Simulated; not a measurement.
# How long does HSE06 take for Ba8Zr6Si2O24?

The system is a supercell of composition Ba8Zr6Si2O24. A run at the HSE06 level (40 atoms, 1×1×1 shifted k mesh) finished in 12 s, on one NVIDIA GB300 GPU and 8 threads of an Arm Neoverse V2. Every run below took under a minute.

Cell: 40 atoms, edges of 8.362 Å, angles of 90°, 14.62 Å³ per atom. Single point with forces, populations and analysis of states, run with an electronic-structure code. Settings: plane waves to 420 eV with PAW; a 1×1×1 shifted k mesh; no spin polarisation; symmetry off. HSE06 took 12 s on one NVIDIA GB300 GPU and 8 threads of an Arm Neoverse V2. Result: gap 5.40 eV, largest force 0.374 eV/Å.

Starting cell: 40 atoms, edges of 8.362 Å, angles of 90°, 14.62 Å³ per atom. Its atoms' positions may differ from those above. Relaxation of the atoms, computed with an electronic-structure code. Further output: populations. Settings: plane waves to 420 eV with PAW; a 1×1×1 shifted k mesh; no spin polarisation; symmetry off. PBEsol took 21 s on one NVIDIA GB300 GPU and 8 threads of an Arm Neoverse V2. Result: gap 3.82 eV.

The HSE06 run was launched with `dft run in.yaml --threads 8 --pin off --max-ram 118750MiB --runs-dir r --events-out ev --progress --plain --backend cuda --devices 0,`.

Each time is the wall time of a single run on a host shared with other jobs, which makes it rough. Other jobs may have used the GPU too. The program was a development build of December 2026, and later builds may differ in speed. Gaps lie between the cell's highest filled and lowest empty level on the k mesh. The 1×1×1 mesh is coarse, and a denser one would cost more. Results belong to these settings; their convergence is not shown here.
